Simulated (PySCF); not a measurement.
# The cost of calculations on C7H11P

C7H11P (SMILES C=CC1C(C=C)P1C) has 19 atoms, and is taken here as neutral and with spin multiplicity 1. A TDDFT calculation at the PBE0/def2-SVPD level (252 basis functions) needed 88 s in PySCF, on 1 thread of an Arm Neoverse N1.

Neighbour distances: C–P 1.86 to 1.88 Å, C–C 1.32 to 1.51 Å, C–H 1.08 to 1.09 Å. TDDFT calculations with polarisability, computed with PySCF 2.14.0 (with in-house routines). Settings: density fitting. Each run used 1 thread of an Arm Neoverse N1.
- PW91 (6-311G**, 218 functions; 6 singlets and 2 triplets): 86 s; lowest singlet excitation 4.52 eV, HOMO–LUMO gap 4.32 eV
- PBE0 (def2-SVPD, 252 functions; 6 singlets and 2 triplets): 88 s; lowest singlet excitation 5.25 eV, HOMO–LUMO gap 6.22 eV

No ratio is drawn from the two times, since the runs differ in settings.

Times are wall-clock times, each measured once on a host shared with other jobs, which makes it rough. The results hold for the settings shown, and need not be converged.
